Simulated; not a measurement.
# C5H9ClOS: results and run times by method

C5H9ClOS (SMILES CCCOC(=S)CCl) has 17 atoms, and is taken here as neutral and with spin multiplicity 1. A run at the CCSD(T)/def2-SVP level (165 basis functions) finished in 60 s, on 4 threads of an Arm Neoverse V2. Every run below took under five minutes.

Neighbour distances include: C–Cl 1.78 Å, C–S 1.63 Å, C–O 1.31 to 1.43 Å, C–C 1.51 to 1.52 Å. Single points, run with an electronic-structure code. Each run used 4 threads of an Arm Neoverse V2.

| Method | Basis | Energy (hartree) | Correlation energy (hartree) | Wall time | Notes |
| --- | --- | --- | --- | --- | --- |
| MP2 | def2-TZVPP (396 functions) | −1128.03127 | −1.44445 | 13 s | 16 frozen orbitals |
| CCSD(T) | def2-SVP (165 functions) | −1127.24876 | −1.26297 | 60 s | 16 frozen orbitals |

No cost ratio is given, since the runs differ in settings.

Another geometry was used too. Neighbour distances include: C–Cl 1.79 Å, C–S 1.63 Å, C–O 1.32 to 1.42 Å, C–C 1.50 to 1.52 Å. Single point, run with an electronic-structure code. Settings: def2-SVP (165 functions); no search from other starts. r²SCAN-D4 took 2.6 s on 4 threads of an Arm Neoverse V2. Result: energy −1128.87720 hartree.

The CCSD(T)/def2-SVP run was launched with `dft run input.yaml --threads 4 --pin off --max-ram 7830MiB --events-out events.jsonl --progress --plain --runs-dir runs`.

Times are wall-clock times, each measured once on a host shared with other jobs, which makes it rough. The times of the program are those of a development build of December 2026. Unless noted, its times include a search for a lower state from other starts. The results hold for the settings shown, and need not be converged.
